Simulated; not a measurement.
# The cost of calculations on C2H8BFSi

C2H8BFSi (SMILES BC[SiH2]CF) has 13 atoms, and is taken here as neutral and with spin multiplicity 1. A run at the CCSD(T)/def2-TZVPP level (278 basis functions) needed 3.5 min, on 4 threads of an Arm Neoverse V2. Every run below took under five minutes.

Neighbour distances include: Si–C 1.89 to 1.90 Å, C–F 1.39 Å, B–C 1.53 Å, Si–H 1.49 Å. Single points, computed with an electronic-structure code. Each run used 4 threads of an Arm Neoverse V2.

| Method | Basis | Energy (hartree) | Correlation energy (hartree) | HOMO–LUMO gap (eV) | Dipole (D) | Wall time | Notes |
| --- | --- | --- | --- | --- | --- | --- | --- |
| LDA | def2-TZVPP (278 functions) | −492.40808 | – | 4.68 | – | 1.5 s |  |
| BLYP-D4 | def2-TZVPP (278 functions) | −495.22004 | – | 4.88 | – | 2.2 s |  |
| B97M-V | def2-TZVPP (278 functions) | −495.18155 | – | 5.51 | – | 10 s |  |
| r²SCAN-D4 | def2-TZVPP (278 functions) | −495.14245 | – | 5.47 | 1.46 | 5.5 s | also forces |
| BHLYP-D4 | def2-TZVPP (278 functions) | −495.19204 | – | 9.54 | – | 3.2 s |  |
| HSE06-D4 | def2-TZVPP (278 functions) | −494.91083 | – | 6.42 | – | 3.4 s |  |
| PBE0-D4 | def2-TZVPP (278 functions) | −494.92933 | – | 7.20 | – | 3.0 s |  |
| PBE-QIDH | def2-TZVPP (278 functions) | −494.81060 | – | – | – | 6.0 s | 9 frozen orbitals |
| MP2 | def2-QZVPP (538 functions) | −494.42774 | −0.88520 | – | – | 27 s | 9 frozen orbitals |
| RPA@PBE | def2-TZVPP (278 functions) | −494.87278 | −1.40778 | – | – | 5.5 s | 9 frozen orbitals |
| CCSD(T) | def2-TZVPP (278 functions) | −494.43346 | −0.90939 | – | – | 3.5 min | 9 frozen orbitals |

With matching settings and hardware, PBE-QIDH/def2-TZVPP took about 4.1 times as long as LDA/def2-TZVPP, RPA@PBE/def2-TZVPP about 3.8 times and CCSD(T)/def2-TZVPP about 150 times. No ratio to LDA/def2-TZVPP is drawn for r²SCAN-D4/def2-TZVPP or MP2/def2-QZVPP, since the runs differ in settings.

Each time is the wall time of a single run on a host shared with other jobs, which makes it rough. The program was a development build of December 2026, and later builds may differ in speed. Unless noted, its times include a search for a lower state from other starts. The results hold for the settings shown, and need not be converged.
